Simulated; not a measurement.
# NaVTe2: results and run times by method

The system is a crystal of composition NaVTe2. A relaxation of cell and atoms at the r²SCAN level (4 atoms, 12×12×12 k mesh) took 13 min, on 1 thread of an Intel Xeon 6975P-C (Granite Rapids).

Starting cell: 4 atoms, space group R3m, edges of 7.943 Å, angles of 29.5°, 26.84 Å³ per atom. Relaxation of cell and atoms, computed with an electronic-structure code. Further output: populations. Settings: plane waves to 500 eV with PAW; a 12×12×12 k mesh; spin-polarised. r²SCAN took 13 min on 1 thread of an Intel Xeon 6975P-C (Granite Rapids). Result: relaxed volume 26.73 Å³/atom, no gap, net moment 2.05 μB.

Starting cell: 4 atoms, space group R3m, edges of 7.719 Å, angles of 27°, 20.89 Å³ per atom. Relaxation of cell and atoms, computed with an electronic-structure code. Further output: populations. Settings: plane waves to 420 eV with PAW; a 6×6×6 k mesh; spin-polarised. PBEsol took 2.6 min on 1 thread of an Arm Neoverse V1. Result: relaxed volume 25.54 Å³/atom, no gap, net moment 2.09 μB.

The r²SCAN run was launched with `dft run input.yaml --threads 1 --pin off --max-ram 2560MiB --backend cpu --events-out ev --progress --plain --runs-dir out`.

Each time is the wall time of a single run on a shared host, where other jobs can slow it. The times of the program are those of a development build of December 2026. With spin, its times can include a search for a lower state. Some runs may not have reached the lowest state. Results belong to these settings; their convergence is not shown here.
